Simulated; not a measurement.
# What r²SCAN and CCSD(T) cost for C2H8BO2

C2H8BO2 (SMILES COB(C)[OH2+]) has 13 atoms, and is taken here with a charge of +1 and with spin multiplicity 1. A run at the CCSD(T)/def2-SVP level (110 basis functions) needed 9.9 s, on 2 threads of an Arm Neoverse V2.

Neighbour distances include: C–O 1.43 Å, B–O 1.31 to 1.51 Å, B–C 1.54 Å, O–H 0.97 to 0.98 Å. Single points, run with an electronic-structure code. Hardware for each run: 2 threads of an Arm Neoverse V2.

| Method | Basis | Energy (hartree) | Correlation energy (hartree) | Wall time | Notes |
| --- | --- | --- | --- | --- | --- |
| MP2 | def2-TZVPP (267 functions) | −255.67247 | −0.91748 | 4.8 s | 5 frozen orbitals |
| CCSD(T) | def2-SVP (110 functions) | −255.26252 | −0.80536 | 9.9 s | 5 frozen orbitals |

No cost ratio is given, since the runs differ in settings.

Another geometry was used too. Neighbour distances include: C–O 1.42 Å, B–O 1.30 to 1.50 Å, B–C 1.57 Å, O–H 0.97 Å. Single point, computed with an electronic-structure code. Settings: def2-SVP (110 functions); no search from other starts. r²SCAN-D4 took 1.6 s on 2 threads of an Arm Neoverse V2. Result: energy −255.80229 hartree.

The CCSD(T)/def2-SVP run was launched with `dft run input.yaml --threads 2 --pin off --max-ram 4350MiB --events-out events.jsonl --progress --plain --runs-dir runs`.

Times are wall-clock times, each measured once on a shared host, where other jobs can slow it. The program was a development build of December 2026, and later builds may differ in speed. Unless noted, its times include a search for a lower state from other starts. Results belong to these settings; their convergence is not shown here.
